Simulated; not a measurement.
# BSnH4OCl at 2 levels of theory: results, times and hardware

BSnH4OCl has 8 atoms, and is taken here as neutral and with spin multiplicity 1. A run at the r²SCAN-D4/def2-SVP level (92 basis functions) finished in 5.1 s, on 1 thread of an Intel Xeon at 2.5 GHz (Skylake/Cascade Lake). Every run below took under ten seconds.

Neighbour distances include: B–Cl 1.69 Å, B–O 1.33 Å, Sn–H 1.82 to 1.84 Å, O–H 0.96 Å. No bond of normal length joins BH2OCl and SnH2, which come within 2.61 Å. Single points, computed with an electronic-structure code. Hardware for each run: 1 thread of an Intel Xeon at 2.5 GHz (Skylake/Cascade Lake).

| Method | Basis | Energy (hartree) | HOMO–LUMO gap (eV) | Wall time | Notes |
| --- | --- | --- | --- | --- | --- |
| r²SCAN-D4 | def2-SVP (92 functions) | −776.79439 | 3.20 | 5.1 s | no search from other starts; core potential |
| HF | STO-3G (50 functions) | −6518.41882 | – | 2.2 s |  |

No ratio is drawn from the two times, since the runs differ in settings.

The r²SCAN-D4/def2-SVP run was launched with `dft run input.yaml --threads 1 --pin off --max-ram 2610MiB --events-out events.jsonl --progress --plain --runs-dir runs`.

Times are wall-clock times, each measured once on a host shared with other jobs, which makes it rough. The program was a development build of December 2026, and later builds may differ in speed. Unless noted, its times include a search for a lower state from other starts. Results belong to these settings; their convergence is not shown here.
